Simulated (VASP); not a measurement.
# Na2PHO4: results and run times by method

The system is a crystal of composition Na2PHO4. A run at the r²SCAN level (16 atoms, 4×3×4 k mesh) took 17 min in VASP, with 1 MPI rank on an Intel Xeon 6975P-C (Granite Rapids).

Cell: 16 atoms, space group P2_1, edges of 5.514, 6.984 and 5.523 Å, angles of 90°, 116.4° and 90°, 11.91 Å³ per atom. Single points with forces, stress and field gradients, run with VASP 6.6.1. Settings: plane waves to 520 eV with PAW (H, Na_pv, O, P); a 4×3×4 k mesh; no spin polarisation. Each one ran with 1 MPI rank on an Intel Xeon 6975P-C (Granite Rapids).
- PBE: 5.8 min; gap 4.67 eV, pressure 0.0 GPa, largest force 0.192 eV/Å
- r²SCAN: 17 min; gap 5.32 eV, pressure −4.8 GPa, largest force 0.603 eV/Å

No cost ratio is given, since the runs differ in settings. The gap is 0.65 eV wider with r²SCAN than with PBE. The time of r²SCAN includes a first step with PBE, which took 4.2 min.

Each step of the r²SCAN run was launched with `mpirun -np 1 vasp_std > vasp.out`.

Times are wall-clock times, each measured once on a host shared with other jobs, which makes it rough. Gaps are read on the k mesh, which can miss the band edges. Results belong to these settings; their convergence is not shown here.
